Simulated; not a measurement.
# WH3: results and run times by method

WH3 has 4 atoms, and is taken here with a charge of +1 and with spin multiplicity 5, which need not be its ground state. A run at the B2PLYP/def2-QZVPP level (171 basis functions) took 26 s, on one NVIDIA H100 GPU and 2 threads of an AMD EPYC 7R13 (Zen 3). Every run below took under five minutes.

Neighbour distances: W–H 1.70 to 1.81 Å. Single points, run with an electronic-structure code. Settings: unrestricted; core potential.

| Method | Basis | Energy (hartree) | Correlation energy (hartree) | Wall time | Hardware | Notes |
| --- | --- | --- | --- | --- | --- | --- |
| BLYP | def2-QZVPP (171 functions) | −68.34754 | – | 61 s | 1 × NVIDIA H100 + 2 threads, AMD EPYC 7R13 (Zen 3) |  |
| PBE | def2-QZVPP (171 functions) | −68.39368 | – | 30 s | 1 × NVIDIA H100 + 2 threads, AMD EPYC 7R13 (Zen 3) |  |
| B97M-V | def2-QZVPP (171 functions) | −68.36464 | – | 54 s | 1 × NVIDIA H100 + 2 threads, AMD EPYC 7R13 (Zen 3) |  |
| r²SCAN | def2-QZVPP (171 functions) | −68.40329 | – | 50 s | 1 × NVIDIA H100 + 2 threads, AMD EPYC 7R13 (Zen 3) |  |
| HF | def2-QZVPP (171 functions) | −67.69189 | – | 32 s | 1 thread, AMD EPYC 7R13 (Zen 3) |  |
| B3LYP | def2-QZVPP (171 functions) | −68.39379 | – | 18 s | 1 × NVIDIA H100 + 2 threads, AMD EPYC 7R13 (Zen 3) |  |
| PBE0 | def2-QZVPP (171 functions) | −68.35109 | – | 16 s | 1 × NVIDIA H100 + 2 threads, AMD EPYC 7R13 (Zen 3) |  |
| ωB97M-V | def2-QZVPP (171 functions) | −68.24798 | – | 21 s | 1 × NVIDIA H100 + 2 threads, AMD EPYC 7R13 (Zen 3) |  |
| B2PLYP | def2-QZVPP (171 functions) | −68.16230 | – | 26 s | 1 × NVIDIA H100 + 2 threads, AMD EPYC 7R13 (Zen 3) | 4 frozen orbitals |
| MP2 | def2-SVP (47 functions) | −67.90620 | −0.23779 | 6.5 s | 1 thread, Arm Neoverse N1 | no frozen orbitals; also forces |
| RPA@PBE | def2-SVP (47 functions) | −67.91382 | −0.26731 | 42 s | 1 thread, Arm Neoverse N1 | 4 frozen orbitals |

No ratio to PBE/def2-QZVPP is drawn for the higher levels, because of different hardware or settings or searches for a lower state. A busy host probably lengthened the runs of B3LYP/def2-QZVPP, ωB97M-V/def2-QZVPP and B2PLYP/def2-QZVPP.

The B2PLYP/def2-QZVPP run was launched with `dft run in.yaml --threads 2 --pin off --events-out ev --progress --plain --max-ram 24576MiB --backend cuda --devices 0, --max-vram 18GiB`.

Each time is the wall time of a single run on a shared host, where other jobs can slow it. Other jobs may have used the GPU too. The times of the program are those of a development build of December 2026. Unless noted, its times include a search for a lower state from other starts. Results belong to these settings; their convergence is not shown here.
